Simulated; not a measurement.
# How long does r²SCAN take for GeCl2?

The system is a crystal of composition GeCl2. A run at the r²SCAN level (6 atoms, 6×6×6 k mesh) took 54 s, on 1 thread of an Arm Neoverse V1, building on an earlier run. Every run below took under a minute.

Cell: 6 atoms, space group Fd-3m, edges of 8.225 Å, angles of 60°, 65.58 Å³ per atom. Single points, run with an electronic-structure code. Settings: a 6×6×6 k mesh; no spin polarisation; started from an earlier run. Hardware for each run: 1 thread of an Arm Neoverse V1.

| Method | Basis | Gap (eV) | Wall time | Notes |
| --- | --- | --- | --- | --- |
| PBE | PAW, 420 eV | 0.62 | 19 s | also bands on a path |
| r²SCAN | PAW, 500 eV | 0.68 | 54 s | also analysis of states |

No ratio is drawn from the two times, since the runs differ in settings.

The r²SCAN run was launched with `dft run input.yaml --threads 1 --pin off --max-ram 2048MiB --backend cpu --events-out ev --progress --plain --runs-dir out`.

Times are wall-clock times, each measured once on a host shared with other jobs, which makes it rough. The times of the program are those of a development build of December 2026. Gaps are read on the k mesh, which can miss the band edges. Results belong to these settings; their convergence is not shown here.
